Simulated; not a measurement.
# C2H2FLi2O: results and run times by method

C2H2FLi2O has 8 atoms, and is taken here as neutral and with spin multiplicity 2. A run at the r²SCAN-D4/def2-SVP level (84 basis functions) took 2.1 s, on 2 threads of an Intel Xeon Platinum 8375C (Ice Lake).

Neighbour distances include: C–O 1.27 Å, C–C 1.32 Å, Li–F 1.69 to 1.70 Å, Li–O 1.86 to 1.91 Å. Single points, run with an electronic-structure code. Settings: unrestricted. Each one ran with 2 threads of an Intel Xeon Platinum 8375C (Ice Lake).
- r²SCAN-D4 (def2-SVP, 84 functions; no search from other starts): 2.1 s; energy −267.28091 hartree
- HF (STO-3G, 32 functions): 0.46 s; energy −262.61431 hartree

No cost ratio is given, since the runs differ in settings. ⟨S²⟩ of the unrestricted determinant reaches 0.93, against 0.75 for a pure spin state.

The r²SCAN-D4/def2-SVP run was launched with `dft run input.yaml --threads 2 --pin off --max-ram 4350MiB --events-out events.jsonl --progress --plain --runs-dir runs`.

Times are wall-clock times, each measured once on a shared host, where other jobs can slow it. The program was a development build of December 2026, and later builds may differ in speed. Unless noted, its times include a search for a lower state from other starts. The results hold for the settings shown, and need not be converged.
